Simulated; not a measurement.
# Timings for C2H6Al2: r²SCAN, CCSD(T) and more

C2H6Al2 (SMILES [CH2]1[CH2][AlH][AlH]1) has 10 atoms, and is taken here as neutral and with spin multiplicity 1. A run at the CCSD(T)/def2-SVP level (94 basis functions) took 17 s, on 1 thread of an AMD EPYC (Zen 3). Every run below took under a minute.

Neighbour distances include: Al–Al 2.57 Å, Al–C 2.01 Å, C–C 1.56 Å, Al–H 1.60 Å. Single points, run with an electronic-structure code. Each run used 1 thread of an AMD EPYC (Zen 3).
- PBE0 (def2-TZVPD, 214 functions; also forces): 29 s; energy −564.33823 hartree, HOMO–LUMO gap 3.70 eV, dipole 0.11 D
- MP2 (def2-TZVPP, 230 functions; 12 frozen orbitals): 26 s; energy −563.54437 hartree, correlation energy −0.49749 hartree
- CCSD(T) (def2-SVP, 94 functions; 12 frozen orbitals): 17 s; energy −563.26199 hartree, correlation energy −0.46908 hartree

No ratio to PBE0/def2-TZVPD is drawn for MP2/def2-TZVPP or CCSD(T)/def2-SVP, since the runs differ in settings.

Another geometry was used too. Neighbour distances include: Al–Al 2.50 Å, Al–C 2.06 Å, C–C 1.55 Å, Al–H 1.60 Å. Single point, run with an electronic-structure code. Settings: def2-SVP (94 functions); no search from other starts. r²SCAN-D4 took 5.7 s on 1 thread of an AMD EPYC (Zen 3). Result: energy −564.29876 hartree.

The CCSD(T)/def2-SVP run was launched with `dft run input.yaml --threads 1 --pin off --max-ram 2610MiB --events-out events.jsonl --progress --plain --runs-dir runs`.

Times are wall-clock times, each measured once on a host shared with other jobs, which makes it rough. The program was a development build of December 2026, and later builds may differ in speed. Unless noted, its times include a search for a lower state from other starts. The results hold for the settings shown, and need not be converged.
